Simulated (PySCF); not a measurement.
How long does CAM-B3LYP take for Tm2O2F2?

Tm2O2F2 has 6 atoms, and is taken here as neutral and with spin multiplicity 1. A run at the CAM-B3LYP level (122 basis functions) finished in 15 s in PySCF, on 2 threads of an Arm Neoverse V1, building on an earlier run. Every run below took under a minute.

Neighbour distances: Tm–Tm 3.08 Å, Tm–F 2.01 Å, Tm–O 2.04 Å. Single points with forces, run with PySCF 2.14.0. Settings: Tm lcecp-1-SVP with ECP58, O def2-SVP, F def2-SVP (122 functions); density fitting; 12 f electrons in the core, outside the multiplicity; started from an earlier run. Each run used 2 threads of an Arm Neoverse V1.

Method     Energy (hartree)  HOMO–LUMO gap (eV)  Wall time
PBE        −427.58351        3.38                12 s
revPBE     −427.85206        3.38                11 s
CAM-B3LYP  −427.74458        7.38                15 s
TPSSh      −427.87584        4.36                14 s

No ratio to PBE is drawn for CAM-B3LYP or TPSSh, because of a start from an earlier run.

The CAM-B3LYP run was launched with:
    OMP_NUM_THREADS=2 python run.py

Times are wall-clock times, each measured once on a shared host, where other jobs can slow it. Results belong to these settings; their convergence is not shown here.
